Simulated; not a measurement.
# How long does CCSD(T) take for Zr2H3O4Cl3?

Zr2H3O4Cl3 has 12 atoms, and is taken here as neutral and with spin multiplicity 1. A run at the CCSD(T)/def2-TZVPP level needed 39 s, on one NVIDIA H100 GPU and 2 threads of an AMD EPYC 7R13 (Zen 3).

Neighbour distances: Zr–Zr 3.88 Å, Zr–Cl 2.35 Å, Zr–O 1.88 to 2.01 Å, O–H 0.96 Å. Single points, run with an electronic-structure code. Settings: def2-TZVPP; core potential.

| Method | Energy (hartree) | Dipole (D) | Wall time | Hardware | Notes |
| --- | --- | --- | --- | --- | --- |
| LDA | −1771.39891 | 5.63 | 3.8 s | 8 threads, Intel Xeon Platinum 8259CL (Cascade Lake) | also forces |
| PBE-D4 | −1777.37224 | 5.60 | 5.5 s | 8 threads, Intel Xeon Platinum 8259CL (Cascade Lake) | also forces |
| B97M-V | −1777.78357 | 5.55 | 18 s | 8 threads, Intel Xeon Platinum 8259CL (Cascade Lake) | also forces |
| r²SCAN-D4 | −1778.03336 | 5.63 | 9.7 s | 8 threads, Intel Xeon Platinum 8259CL (Cascade Lake) | also forces |
| B3LYP-D4 | −1778.30788 | 5.52 | 14 s | 8 threads, Intel Xeon Platinum 8259CL (Cascade Lake) | also forces |
| PBE0-D4 | −1777.41588 | 5.56 | 13 s | 8 threads, Intel Xeon Platinum 8259CL (Cascade Lake) | also forces |
| ωB97M-V | −1777.89199 | 5.56 | 28 s | 8 threads, Intel Xeon Platinum 8259CL (Cascade Lake) | also forces |
| PBE-QIDH | −1777.00538 | – | 14 s | 8 threads, Intel Xeon Platinum 8259CL (Cascade Lake) |  |
| MP2 | −1775.78418 | – | 10 s | 8 threads, Intel Xeon Platinum 8259CL (Cascade Lake) |  |
| CCSD(T) | −1775.90991 | – | 39 s | 1 × NVIDIA H100 + 2 threads, AMD EPYC 7R13 (Zen 3) |  |

At the same numerical settings on the same kind of machine, r²SCAN-D4 took about 1.8 times as long as PBE-D4, and ωB97M-V about 5.1 times. No ratio to PBE-D4 is drawn for PBE-QIDH, MP2 or CCSD(T), since the runs differ in hardware or settings.

The MP2 run was launched with `dft run input.yaml --threads 8 --pin off --max-ram 18432MiB --backend cpu --events-out ev --progress --plain --runs-dir out`.

Times are wall-clock times, each measured once on a host shared with other jobs, which makes it rough. Other jobs may have used the GPU too. The program was a development build of December 2026, and later builds may differ in speed. Unless noted, its times include a search for a lower state from other starts. Results belong to these settings; their convergence is not shown here.
